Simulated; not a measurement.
# What PBEsol and HSE06 cost for Si129

The system is a supercell of composition Si129 with a charge of −1 per cell. A run at the HSE06 level (129 atoms, 1×1×1 shifted k mesh) took 2.0 min, on one NVIDIA GB200 GPU and 8 threads of an Arm Neoverse V2. Every run below took under five minutes.

Cell: 129 atoms, edges of 15.366 Å, angles of 60°, 19.89 Å³ per atom. Single point with forces, populations and analysis of states, run with an electronic-structure code. Settings: plane waves to 420 eV with PAW; a 1×1×1 shifted k mesh; spin-polarised; symmetry off. HSE06 took 2.0 min on one NVIDIA GB200 GPU and 8 threads of an Arm Neoverse V2. Result: largest force 0.367 eV/Å.

At one k point in this cell, the results of HSE06 may be off.

Starting cell: 129 atoms, edges of 15.366 Å, angles of 60°, 19.89 Å³ per atom. Its atoms' positions may differ from those above. Relaxation of the atoms, computed with an electronic-structure code. Further output: populations. Settings: plane waves to 420 eV with PAW; a 1×1×1 shifted k mesh; spin-polarised; symmetry off. PBEsol took 21 s on one NVIDIA GB200 GPU and 8 threads of an Arm Neoverse V2. Result: no gap.

The HSE06 run was launched with `dft run in.yaml --threads 8 --pin off --max-ram 118750MiB --runs-dir r --events-out ev --progress --plain --backend cuda --devices 0, --max-vram 170GiB`.

Times are wall-clock times, each measured once on a shared host, where other jobs can slow it. Other jobs may have used the GPU too. The times of the program are those of a development build of December 2026. With spin, its times can include a search for a lower state. The 1×1×1 mesh is coarse, and a denser one would cost more. Some runs may not have reached the lowest state. Results belong to these settings; their convergence is not shown here.
